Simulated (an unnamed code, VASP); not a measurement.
Rb2BaO2 at 2 levels of theory: results, times and hardware

The system is a crystal of composition Rb2BaO2. A relaxation of cell and atoms at the r²SCAN+rVV10 level (5 atoms, 6×6×6 k mesh) took 39 min in VASP, with 1 MPI rank on an Intel Xeon.

Starting cell: 5 atoms, space group I4/mmm, edges of 5.759 Å, angles of 128.8°, 128.8° and 75.4°, 22.60 Å³ per atom. Relaxation of cell and atoms, computed with VASP 6.6.1. Settings: plane waves to 660 eV with PAW (Ba_sv, O, Rb_sv); a 6×6×6 k mesh; no spin polarisation. r²SCAN+rVV10 took 39 min with 1 MPI rank on an Intel Xeon. Result: relaxed volume 23.15 Å³/atom, gap 1.64 eV.

The time of r²SCAN+rVV10 includes a first relaxation with PBE, which took 6.7 min.

Starting cell: 5 atoms, space group I4/mmm, edges of 8.076 Å, angles of 146.3°, 146.3° and 48.4°, 32.28 Å³ per atom. Relaxation of cell and atoms, run with the unnamed code. Settings: plane waves to 420 eV with PAW; a 6×6×6 k mesh; no spin polarisation. PBEsol result: relaxed volume 22.60 Å³/atom, gap 1.30 eV.

Each step of the r²SCAN+rVV10 run was launched with:
    mpirun -np 1 vasp_std > vasp.out

Each time is the wall time of a single run on a host shared with other jobs, which makes it rough. The unnamed code was a development build of December 2026. Gaps are read on the k mesh, which can miss the band edges. The results hold for the settings shown, and need not be converged.
